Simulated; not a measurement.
# C6H7ClS at 3 levels of theory: results, times and hardware

C6H7ClS (SMILES CCc1cc(Cl)cs1) has 15 atoms, and is taken here as neutral and with spin multiplicity 1. A run at the CCSD(T)/def2-SVP level (155 basis functions) needed 49 s, on 4 threads of an Arm Neoverse V1.

Neighbour distances: C–Cl 1.73 Å, C–S 1.72 to 1.74 Å, C–C 1.37 to 1.53 Å, C–H 1.09 to 1.11 Å. Single points, computed with an electronic-structure code. Hardware for each run: 4 threads of an Arm Neoverse V1.

| Method | Basis | Energy (hartree) | Correlation energy (hartree) | Wall time | Notes |
| --- | --- | --- | --- | --- | --- |
| MP2 | def2-TZVPP (368 functions) | −1089.75117 | −1.34757 | 14 s | 16 frozen orbitals |
| CCSD(T) | def2-SVP (155 functions) | −1089.03642 | −1.18574 | 49 s | 16 frozen orbitals |

No ratio is drawn from the two times, since the runs differ in settings.

Another geometry was used too. Neighbour distances: C–Cl 1.72 Å, C–S 1.72 to 1.73 Å, C–C 1.36 to 1.53 Å, C–H 1.07 to 1.09 Å. Single point, computed with an electronic-structure code. Settings: def2-SVP (155 functions); no search from other starts. r²SCAN-D4 took 2.6 s on 4 threads of an Arm Neoverse V1. Result: energy −1090.60611 hartree.

The CCSD(T)/def2-SVP run was launched with `dft run input.yaml --threads 4 --pin off --max-ram 7830MiB --events-out events.jsonl --progress --plain --runs-dir runs`.

Each time is the wall time of a single run on a shared host, where other jobs can slow it. The program was a development build of December 2026, and later builds may differ in speed. Unless noted, its times include a search for a lower state from other starts. The results hold for the settings shown, and need not be converged.
